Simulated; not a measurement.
# Timings for C4H9NOSi: HF and r²SCAN

C4H9NOSi (SMILES COC[SiH2]CC#N) has 16 atoms, and is taken here as neutral and with spin multiplicity 1. A run at the r²SCAN-D4/def2-SVP level (147 basis functions) finished in 11 s, on 2 threads of an AMD EPYC (Zen 3). Every run below took under a minute.

Neighbour distances include: Si–C 1.91 to 1.92 Å, C–O 1.40 to 1.41 Å, C–N 1.14 Å, C–C 1.43 Å. Single points, run with an electronic-structure code. Each run used 2 threads of an AMD EPYC (Zen 3).

| Method | Basis | Energy (hartree) | HOMO–LUMO gap (eV) | Wall time | Notes |
| --- | --- | --- | --- | --- | --- |
| r²SCAN-D4 | def2-SVP (147 functions) | −576.77360 | 6.74 | 11 s | no search from other starts |
| HF | STO-3G (48 functions) | −568.05179 | – | 2.3 s |  |

No ratio is drawn from the two times, since the runs differ in settings.

The r²SCAN-D4/def2-SVP run was launched with `dft run input.yaml --threads 2 --pin off --max-ram 5220MiB --events-out events.jsonl --progress --plain --runs-dir runs`.

Each time is the wall time of a single run on a host shared with other jobs, which makes it rough. The times of the program are those of a development build of December 2026. Unless noted, its times include a search for a lower state from other starts. The results hold for the settings shown, and need not be converged.
